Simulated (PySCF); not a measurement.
# What ωB97X and PBE0 cost for C4H8OSi

C4H8OSi (SMILES O[SiH]1CC=CC1) has 14 atoms, and is taken here as neutral and with spin multiplicity 1. A TDDFT calculation at the PBE0/def2-SVPD level (191 basis functions) finished in 37 s in PySCF, on 1 thread of an Arm Neoverse N1. Every run below took under a minute.

Neighbour distances include: Si–O 1.63 Å, Si–C 1.91 Å, C–C 1.32 to 1.50 Å, Si–H 1.46 Å. TDDFT calculations with polarisability, computed with PySCF 2.14.0 (with in-house routines). Settings: def2-SVPD (191 functions); density fitting. Each one ran with 1 thread of an Arm Neoverse N1.

| Method | Lowest singlet excitation (eV) | HOMO–LUMO gap (eV) | Wall time | Notes |
| --- | --- | --- | --- | --- |
| PBE0 | 6.42 | 7.44 | 37 s | 6 singlets and 2 triplets |
| ωB97X | 7.16 | 11.62 | 47 s | 6 singlets and 5 triplets |

No cost ratio is given, since the runs differ in settings.

Each time is the wall time of a single run on a host shared with other jobs, which makes it rough. The results hold for the settings shown, and need not be converged.
